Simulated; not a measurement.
# How long does CCSD(T) take for C5H4BrNS?

C5H4BrNS (SMILES C=Cc1csc(Br)n1) has 12 atoms, and is taken here as neutral and with spin multiplicity 1. A run at the CCSD(T)/def2-SVP level (154 basis functions) needed 2.0 min, on 2 threads of an Arm Neoverse V1. Every run below took under five minutes.

Neighbour distances include: C–Br 1.88 Å, C–S 1.73 to 1.76 Å, C–N 1.29 to 1.39 Å, C–C 1.35 to 1.46 Å. Single points, run with an electronic-structure code. Each one ran with 2 threads of an Arm Neoverse V1.

| Method | Basis | Energy (hartree) | Correlation energy (hartree) | Wall time | Notes |
| --- | --- | --- | --- | --- | --- |
| MP2 | def2-TZVPP (332 functions) | −3217.55879 | −1.43923 | 28 s | 20 frozen orbitals |
| CCSD(T) | def2-SVP (154 functions) | −3216.65263 | −1.26639 | 2.0 min | 20 frozen orbitals |

No ratio is drawn from the two times, since the runs differ in settings.

Another geometry was used too. Neighbour distances include: C–Br 1.86 Å, C–S 1.72 to 1.75 Å, C–N 1.28 to 1.36 Å, C–C 1.33 to 1.45 Å. Single point, computed with an electronic-structure code. Settings: def2-SVP (154 functions); no search from other starts. r²SCAN-D4 took 6.0 s on 2 threads of an Arm Neoverse V1. Result: energy −3219.21683 hartree, HOMO–LUMO gap 3.91 eV.

The CCSD(T)/def2-SVP run was launched with `dft run input.yaml --threads 2 --pin off --max-ram 5220MiB --events-out events.jsonl --progress --plain --runs-dir runs`.

Times are wall-clock times, each measured once on a shared host, where other jobs can slow it. The program was a development build of December 2026, and later builds may differ in speed. Unless noted, its times include a search for a lower state from other starts. The results hold for the settings shown, and need not be converged.
